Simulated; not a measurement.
# What r²SCAN and CCSD(T) cost for C4H6GeO

C4H6GeO (SMILES O=CC#C[CH2][GeH3]) has 12 atoms, and is taken here as neutral and with spin multiplicity 1. A run at the CCSD(T)/def2-SVP level (132 basis functions) needed 14 s, on 2 threads of an Intel Xeon 6975P-C (Granite Rapids). Every run below took under a minute.

Neighbour distances include: Ge–C 1.98 Å, C–O 1.21 Å, C–C 1.22 to 1.44 Å, Ge–H 1.53 to 1.54 Å. Single points, computed with an electronic-structure code. Each one ran with 2 threads of an Intel Xeon 6975P-C (Granite Rapids).
- MP2 (def2-TZVPP, 287 functions; 14 frozen orbitals): 8.7 s; energy −2306.31639 hartree, correlation energy −1.11456 hartree
- CCSD(T) (def2-SVP, 132 functions; 14 frozen orbitals): 14 s; energy −2305.67599 hartree, correlation energy −1.00177 hartree

No cost ratio is given, since the runs differ in settings.

Another geometry was used too. Neighbour distances include: Ge–C 1.99 Å, C–O 1.20 Å, C–C 1.21 to 1.44 Å, Ge–H 1.49 to 1.50 Å. Single point, run with an electronic-structure code. Settings: def2-SVP (132 functions); no search from other starts. r²SCAN-D4 took 1.2 s on 2 threads of an Intel Xeon 6975P-C (Granite Rapids). Result: energy −2307.59809 hartree, HOMO–LUMO gap 3.77 eV.

The CCSD(T)/def2-SVP run was launched with `dft run input.yaml --threads 2 --pin off --max-ram 5220MiB --events-out events.jsonl --progress --plain --runs-dir runs`.

Each time is the wall time of a single run on a shared host, where other jobs can slow it. The times of the program are those of a development build of December 2026. Unless noted, its times include a search for a lower state from other starts. Results belong to these settings; their convergence is not shown here.
